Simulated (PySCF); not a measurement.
# What OPBE and HSE06 cost for C4H7FGe

C4H7FGe (SMILES F[CH]1C=C[CH2][GeH2]1) has 13 atoms, and is taken here as neutral and with spin multiplicity 1. An NMR calculation at the HSE06/pcSseg-1 level (161 basis functions) needed 22 s in PySCF, on 1 thread of an Arm Neoverse V2. Every run below took under a minute.

Neighbour distances include: Ge–C 1.98 to 2.00 Å, C–F 1.39 Å, C–C 1.32 to 1.50 Å, Ge–H 1.50 Å. NMR calculations, computed with PySCF 2.14.0 (with in-house routines). Settings: pcSseg-1 (161 functions); density fitting.

| Method | Mean C shielding (ppm) | Mean H shielding (ppm) | HOMO–LUMO gap (eV) | Wall time | Hardware | Notes |
| --- | --- | --- | --- | --- | --- | --- |
| OPBE | 90.8 | 27.10 | 5.34 | 24 s | 1 thread, Arm Neoverse V2 |  |
| HSE06 | 85.1 | 27.07 | 6.78 | 22 s | 1 thread, Arm Neoverse V2 | continuum solvent, acetonitrile |
| PBE0 | 86.8 | 27.21 | 7.56 | 26 s | 1 thread, Arm Neoverse V1 | also field gradients and fields on a grid |

No ratio to OPBE is drawn for HSE06 or PBE0, since the runs differ in hardware or settings.

Times are wall-clock times, each measured once on a host shared with other jobs, which makes it rough. The results hold for the settings shown, and need not be converged.
